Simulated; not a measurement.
# What HF and r²SCAN cost for CH5AlNO

CH5AlNO (SMILES C[O][AlH][NH]) has 9 atoms, and is taken here as neutral and with spin multiplicity 2. A run at the r²SCAN-D4/def2-SVP level (85 basis functions) finished in 3.3 s, on 2 threads of an Arm Neoverse V2. Every run below took under ten seconds.

Neighbour distances include: Al–O 1.65 Å, Al–N 1.75 Å, C–O 1.40 Å, Al–H 1.52 Å. Single points, run with an electronic-structure code. Settings: unrestricted. Each one ran with 2 threads of an Arm Neoverse V2.

| Method | Basis | Energy (hartree) | Wall time | Notes |
| --- | --- | --- | --- | --- |
| r²SCAN-D4 | def2-SVP (85 functions) | −413.16167 | 3.3 s | no search from other starts |
| HF | STO-3G (29 functions) | −406.89115 | 0.16 s |  |

No ratio is drawn from the two times, since the runs differ in settings.

The r²SCAN-D4/def2-SVP run was launched with `dft run input.yaml --threads 2 --pin off --max-ram 4350MiB --events-out events.jsonl --progress --plain --runs-dir runs`.

Times are wall-clock times, each measured once on a host shared with other jobs, which makes it rough. The program was a development build of December 2026, and later builds may differ in speed. Unless noted, its times include a search for a lower state from other starts. Results belong to these settings; their convergence is not shown here.
